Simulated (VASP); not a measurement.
# The cost of calculations on Au3Si

The system is a crystal of composition Au3Si. A run at the r²SCAN level (4 atoms, 6×6×6 k mesh) needed 99 s in VASP, with 1 MPI rank on an Intel Xeon Platinum 8259CL (Cascade Lake). Every run below took under five minutes.

Cell: 4 atoms, space group Fm-3m, edges of 4.647 Å, angles of 60°, 17.74 Å³ per atom. Single points, run with VASP 6.6.1. Settings: a 6×6×6 k mesh; no spin polarisation.

| Method | Basis | Gap (eV) | Pressure (GPa) | Wall time | Hardware |
| --- | --- | --- | --- | --- | --- |
| PBEsol | PAW (Au, Si), 500 eV | none | −7.5 | 16 s | 1 MPI rank, Intel Xeon Platinum 8481C (Sapphire Rapids) |
| RPBE | PAW (Au, Si), 500 eV | none | 1.8 | 25 s | 1 MPI rank, Intel Xeon Platinum 8481C (Sapphire Rapids) |
| r²SCAN | PAW (Au, Si), 520 eV | none | −3.5 | 99 s | 1 MPI rank, Intel Xeon Platinum 8259CL (Cascade Lake) |

No ratio to PBEsol is drawn for r²SCAN, since the runs differ in hardware and settings. The time of r²SCAN includes a first step with PBE, which took 21 s.

Each step of the r²SCAN run was launched with `mpirun -np 1 vasp_std > vasp.out`.

Times are wall-clock times, each measured once on a shared host, where other jobs can slow it. Results belong to these settings; their convergence is not shown here.
